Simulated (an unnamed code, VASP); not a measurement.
The cost of calculations on EuAg4Sb2

The system is a periodic cell of composition EuAg4Sb2. A run at the r²SCAN level (21 atoms, 3×3×3 k mesh) took 69 s in the unnamed code, on 8 threads of an Intel Xeon Platinum 8581C (Emerald Rapids).

Cell: 21 atoms, space group R-3m, edges of 8.180, 8.180 and 8.698 Å, angles of 81°, 71.7° and 60°, 22.79 Å³ per atom. Single point with forces, stress and populations, computed with the unnamed code. Settings: plane waves to 500 eV with PAW; a 3×3×3 k mesh; spin-polarised. r²SCAN took 69 s on 8 threads of an Intel Xeon Platinum 8581C (Emerald Rapids). Result: no gap, pressure −0.1 GPa, largest force 0.019 eV/Å, net moment 21.03 μB.

Another cell: 21 atoms, space group R-3m, edges of 8.056, 8.056 and 8.462 Å, angles of 80.9°, 71.5° and 60°, 21.48 Å³ per atom. Single point with forces, stress and populations, computed with VASP 6.6.1. Settings: plane waves to 600 eV with PAW (Ag, Eu, Sb); a 3×3×3 k mesh; spin-polarised; PBEsol. Result: no gap, pressure −0.3 GPa, largest force 0.025 eV/Å, net moment 20.56 μB.

The r²SCAN run was launched with:
    dft run input.yaml --threads 8 --pin off --max-ram 14336MiB --backend cpu --events-out ev --progress --plain --runs-dir out

Times are wall-clock times, each measured once on a shared host, where other jobs can slow it. The unnamed code was a development build of December 2026, and later builds may differ in speed. Some runs may not have reached the lowest state. Results belong to these settings; their convergence is not shown here.
